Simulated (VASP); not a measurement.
# How long does r²SCAN take for Sr3Mg?

The system is a crystal of composition Sr3Mg. A run at the r²SCAN level (4 atoms, 8×8×8 k mesh) needed 5.1 min in VASP, with 1 MPI rank on an Intel Xeon.

Cell: 4 atoms, space group Fm-3m, edges of 6.287 Å, angles of 60°, 43.94 Å³ per atom. Single points, computed with VASP 6.6.1. Settings: plane waves to 520 eV with PAW (Mg, Sr_sv); no spin polarisation.
- PBEsol (5×5×5 mesh; also fields on a grid): 37 s with 1 MPI rank on an AMD EPYC 7R13 (Zen 3); no gap, pressure −0.6 GPa
- r²SCAN (8×8×8 mesh): 5.1 min with 1 MPI rank on an Intel Xeon; no gap, pressure 0.2 GPa

No ratio is drawn from the two times, since the runs differ in hardware and settings. The time of r²SCAN includes a first step with PBE, which took 66 s.

Each step of the r²SCAN run was launched with `mpirun -np 1 vasp_std > vasp.out`.

Times are wall-clock times, each measured once on a host shared with other jobs, which makes it rough. The results hold for the settings shown, and need not be converged.
